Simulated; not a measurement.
# B2Si at 2 levels of theory: results, times and hardware

The system is a crystal of composition B2Si. A run at the r²SCAN level (12 atoms, 8×8×6 k mesh) took 90 s, on 1 thread of an Intel Xeon at 2.5 GHz (Skylake/Cascade Lake). Every run below took under five minutes.

Cell: 12 atoms, space group C2/m, edges of 5.614, 5.614 and 5.717 Å, angles of 118.4°, 118.4° and 50.7°, 9.88 Å³ per atom. Single points with forces and stress, run with an electronic-structure code. Settings: an 8×8×6 k mesh; no spin polarisation. Each one ran with 1 thread of an Intel Xeon at 2.5 GHz (Skylake/Cascade Lake).
- PBE (plane waves to 420 eV with PAW; also bands on a path, DOS, populations and fields on a grid): 2.9 min; no gap, pressure 0.0 GPa, largest force 0.006 eV/Å
- r²SCAN (plane waves to 500 eV with PAW): 90 s; no gap, pressure −1.5 GPa, largest force 0.132 eV/Å

No cost ratio is given, since the runs differ in settings.

The r²SCAN run was launched with `dft run input.yaml --threads 1 --pin off --max-ram 2560MiB --backend cpu --events-out ev --progress --plain --runs-dir out`.

Each time is the wall time of a single run on a shared host, where other jobs can slow it. The program was a development build of December 2026, and later builds may differ in speed. The results hold for the settings shown, and need not be converged.
